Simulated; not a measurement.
# The cost of calculations on C9H23GeN

C9H23GeN has 34 atoms, and is taken here as neutral and with spin multiplicity 1. A run at the MP2/def2-SVP level (287 basis functions) needed 11 s, on 6 threads of an Arm Neoverse V2, building on an earlier run. Every run below took under a minute.

Neighbour distances include: Ge–N 1.87 Å, Ge–C 1.98 to 1.99 Å, C–N 1.45 Å, C–C 1.53 Å. Single points, computed with an electronic-structure code. Settings: no search from other starts. Each run used 6 threads of an Arm Neoverse V2.

| Method | Basis | Energy (hartree) | Correlation energy (hartree) | HOMO–LUMO gap (eV) | Wall time | Notes |
| --- | --- | --- | --- | --- | --- | --- |
| PBE-D4 | def2-SVP (287 functions) | −2487.14506 | – | 4.74 | 4.5 s | started from an earlier run |
| r²SCAN-D4 | def2-TZVP (496 functions) | −2488.46329 | – | 5.21 | 17 s | started from an earlier run |
| HF | 6-31G (163 functions) | −2483.51831 | – | 13.85 | 2.4 s |  |
| B3LYP-D4 | 6-31G (163 functions) | −2488.24068 | – | 6.69 | 4.3 s |  |
| PBE0-D4 | def2-SVP (287 functions) | −2487.28371 | – | 6.92 | 9.5 s | started from an earlier run |
| MP2 | def2-SVP (287 functions) | −2485.18365 | −1.71795 | – | 11 s | 19 frozen orbitals; started from an earlier run |

On like hardware and at like settings, B3LYP-D4/6-31G took about 1.8 times as long as HF/6-31G. No ratio to HF/6-31G is drawn for PBE0-D4/def2-SVP or MP2/def2-SVP, since the runs differ in settings.

The MP2/def2-SVP run was launched with `dft run in.yaml --threads 6 --pin off --events-out ev --progress --plain --max-ram 7833MiB`.

Times are wall-clock times, each measured once on a shared host, where other jobs can slow it. The program was a development build of December 2026, and later builds may differ in speed. The results hold for the settings shown, and need not be converged.
